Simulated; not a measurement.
# What PBE and CCSDT(Q) cost for AlBH

AlBH has 3 atoms, and is taken here with a charge of +1 and with spin multiplicity 1. A run at the CCSDT(Q)/cc-pVTZ level (78 basis functions) finished in 28 s, on 1 thread of an Arm Neoverse V1.

Neighbour distances: Al–B 2.12 Å, B–H 1.20 Å. Single points, run with an electronic-structure code.

| Method | Basis | Energy (hartree) | Correlation energy (hartree) | Wall time | Hardware | Notes |
| --- | --- | --- | --- | --- | --- | --- |
| PBE | cc-pVTZ (78 functions) | −267.28292 | – | 14 s | 1 thread, Arm Neoverse V1 | unrestricted |
| r²SCAN | cc-pVTZ (78 functions) | −267.41557 | – | 34 s | 1 thread, Arm Neoverse V1 | unrestricted; also forces |
| HF | cc-pVTZ (78 functions) | −266.83034 | – | 4.1 s | 1 thread, Arm Neoverse V1 | unrestricted |
| B3LYP | cc-pVTZ (78 functions) | −267.49552 | – | 11 s | 1 thread, Arm Neoverse V1 | unrestricted |
| HSE06 | cc-pVTZ (78 functions) | −267.30496 | – | 12 s | 1 thread, Arm Neoverse V1 | unrestricted |
| ωB97M-V | cc-pVTZ (78 functions) | −267.44126 | – | 31 s | 1 thread, Arm Neoverse V1 | unrestricted; also forces |
| B2PLYP | cc-pVTZ (78 functions) | −267.32580 | – | 14 s | 1 thread, Arm Neoverse V1 | 6 frozen orbitals; unrestricted |
| MP2 | 6-31G (24 functions) | −266.83151 | −0.04785 | 0.72 s | 1 thread, Arm Neoverse V1 | 6 frozen orbitals; unrestricted |
| RPA@PBE | cc-pVTZ (78 functions) | −267.06036 | −0.24844 | 20 s | 1 thread, Arm Neoverse V1 | 6 frozen orbitals; unrestricted |
| MRCISD+Q(2,6) | 6-31G* (36 functions) | −266.91362 | – | 4.4 s | 1 thread, Intel Xeon at 2.6 GHz | frozen core |
| CCSD(T) | 6-31++G** (48 functions) | −266.93615 | −0.13260 | 7.5 s | 1 thread, Arm Neoverse V1 | no frozen orbitals; unrestricted |
| CCSD(T) | def2-TZVPP (87 functions) | −266.95927 | −0.14443 | 4.6 s | 1 × NVIDIA H100 + 1 thread, AMD EPYC 7R13 (Zen 3) | 6 frozen orbitals |
| CCSDT | cc-pVDZ (37 functions) | −266.93571 | −0.12941 | 2.2 s | 1 thread, Intel Xeon at 2.6 GHz | 6 frozen orbitals |
| CCSDT(Q) | cc-pVTZ (78 functions) | −266.96428 | −0.14611 | 28 s | 1 thread, Arm Neoverse V1 | 6 frozen orbitals |
| CCSDTQ | 6-31G (24 functions) | −266.86551 | −0.09272 | 2.8 s | 1 thread, Arm Neoverse V1 | 6 frozen orbitals |
| full CI | 6-31G (24 functions) | −266.86551 | – | 1.6 s | 1 thread, Arm Neoverse V1 | 6 frozen orbitals |

On like hardware and at like settings, full CI/6-31G took about 0.57 times as long as CCSDTQ/6-31G. A ratio under one can come from fewer iterations or a quieter host. ⟨S²⟩ of the unrestricted determinant reaches 0.78, against 0.00 for a pure spin state. The T1 diagnostic reaches 0.075, so coupled cluster is less dependable here than usual.

The CCSDT(Q)/cc-pVTZ run was launched with `dft run in.yaml --threads 1 --pin off --events-out ev --progress --plain --max-ram 2393MiB`.

Each time is the wall time of a single run on a host shared with other jobs, which makes it rough. Other jobs may have used the GPU too. The program was a development build of December 2026, and later builds may differ in speed. Unless noted, its times include a search for a lower state from other starts. Results belong to these settings; their convergence is not shown here.
